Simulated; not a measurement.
# AlSiPH6: results and run times by method

AlSiPH6 (SMILES [AlH2][SiH][PH3+]) has 9 atoms, and is taken here with a charge of +1 and with spin multiplicity 2. A run at the r²SCAN-D4/def2-SVP level (84 basis functions) needed 3.3 s, on 2 threads of an Intel Xeon Platinum 8259CL (Cascade Lake). Every run below took under ten seconds.

Neighbour distances include: Si–P 2.39 Å, Al–Si 2.47 Å, P–H 1.38 to 1.39 Å, Si–H 1.49 Å. Single points, run with an electronic-structure code. Settings: unrestricted. Each one ran with 2 threads of an Intel Xeon Platinum 8259CL (Cascade Lake).
- r²SCAN-D4 (def2-SVP, 84 functions; no search from other starts): 3.3 s; energy −876.18202 hartree
- HF (STO-3G, 33 functions): 0.26 s; energy −864.82425 hartree

No cost ratio is given, since the runs differ in settings.

The r²SCAN-D4/def2-SVP run was launched with `dft run input.yaml --threads 2 --pin off --max-ram 4350MiB --events-out events.jsonl --progress --plain --runs-dir runs`.

Times are wall-clock times, each measured once on a host shared with other jobs, which makes it rough. The times of the program are those of a development build of December 2026. Unless noted, its times include a search for a lower state from other starts. The results hold for the settings shown, and need not be converged.
